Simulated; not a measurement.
What MP2 and CCSD(T) cost for CClLi2Si

CClLi2Si (SMILES [Li][C]1[Li]2<-[Cl][Si]21) has 5 atoms, and is taken here as neutral and with spin multiplicity 2. A run at the CCSD(T)/def2-SVP level (68 basis functions) needed 16 s, on 1 thread of an Intel Xeon Platinum 8259CL (Cascade Lake). Every run below took under a minute.

Neighbour distances include: Si–Cl 2.40 Å, Si–C 1.72 Å, Li–Cl 2.22 Å, Li–Si 2.49 Å. Single points, computed with an electronic-structure code. Settings: unrestricted. Hardware for each run: 1 thread of an Intel Xeon Platinum 8259CL (Cascade Lake).

Method   Basis                       Energy (hartree)  Correlation energy (hartree)  Wall time  Notes
MP2      def2-TZVPP (153 functions)  −801.72174        −0.50932                      35 s       11 frozen orbitals
CCSD(T)  def2-SVP (68 functions)     −801.29222        −0.39419                      16 s       11 frozen orbitals

No ratio is drawn from the two times, since the runs differ in settings. ⟨S²⟩ of the unrestricted determinant reaches 0.96, against 0.75 for a pure spin state. The T1 diagnostic reaches 0.046, so coupled cluster is less dependable here than usual.

The CCSD(T)/def2-SVP run was launched with:
    dft run input.yaml --threads 1 --pin off --max-ram 2610MiB --events-out events.jsonl --progress --plain --runs-dir runs

Each time is the wall time of a single run on a host shared with other jobs, which makes it rough. The program was a development build of December 2026, and later builds may differ in speed. Unless noted, its times include a search for a lower state from other starts. The results hold for the settings shown, and need not be converged.
